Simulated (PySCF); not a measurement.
# How long does PBE0 take for C9H14?

C9H14 (SMILES C=CC=C(CC)CC=C) has 23 atoms, and is taken here as neutral and with spin multiplicity 1. A run at the PBE0/def2-SVP level (196 basis functions) took 12 s in PySCF, on 1 thread of an Arm Neoverse V2. Every run below took under a minute.

Neighbour distances: C–C 1.32 to 1.53 Å, C–H 1.08 to 1.09 Å. Single points, computed with PySCF 2.14.0 (with in-house routines). Settings: density fitting. Hardware for each run: 1 thread of an Arm Neoverse V2.
- BHandHLYP (6-31+G*, 190 functions): 12 s; energy −351.10115 hartree, HOMO–LUMO gap 7.41 eV, dipole 0.71 D
- PBE0 (def2-SVP, 196 functions): 12 s; energy −350.63849 hartree, HOMO–LUMO gap 5.72 eV, dipole 0.69 D

No ratio is drawn from the two times, since the runs differ in settings.

Each time is the wall time of a single run on a shared host, where other jobs can slow it. Results belong to these settings; their convergence is not shown here.
